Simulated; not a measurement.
# Timings for C3H9Ga: PBE, PBE0 and more

C3H9Ga has 13 atoms, and is taken here with a charge of +1 and with spin multiplicity 2. A run at the PBE0-D4/def2-TZVP level (195 basis functions) needed 4.2 s, on 4 threads of an Arm Neoverse V2, building on an earlier run. Every run below took under ten seconds.

Neighbour distances: Ga–C 1.98 Å, C–C 1.52 to 1.53 Å, Ga–H 1.58 Å, C–H 1.10 to 1.11 Å. Single points, computed with an electronic-structure code. Settings: def2-TZVP (195 functions); unrestricted; no search from other starts; started from an earlier run. Hardware for each run: 4 threads of an Arm Neoverse V2.
- PBE-D4: 2.9 s; energy −2043.80192 hartree
- r²SCAN-D4: 7.0 s; energy −2044.17576 hartree
- PBE0-D4: 4.2 s; energy −2043.86054 hartree

No ratio to PBE-D4 is drawn for r²SCAN-D4 or PBE0-D4, because of a start from an earlier run.

The PBE0-D4 run was launched with `dft run in.yaml --threads 4 --pin off --events-out ev --progress --plain --max-ram 3916MiB`.

Each time is the wall time of a single run on a shared host, where other jobs can slow it. The times of the program are those of a development build of December 2026. Results belong to these settings; their convergence is not shown here.
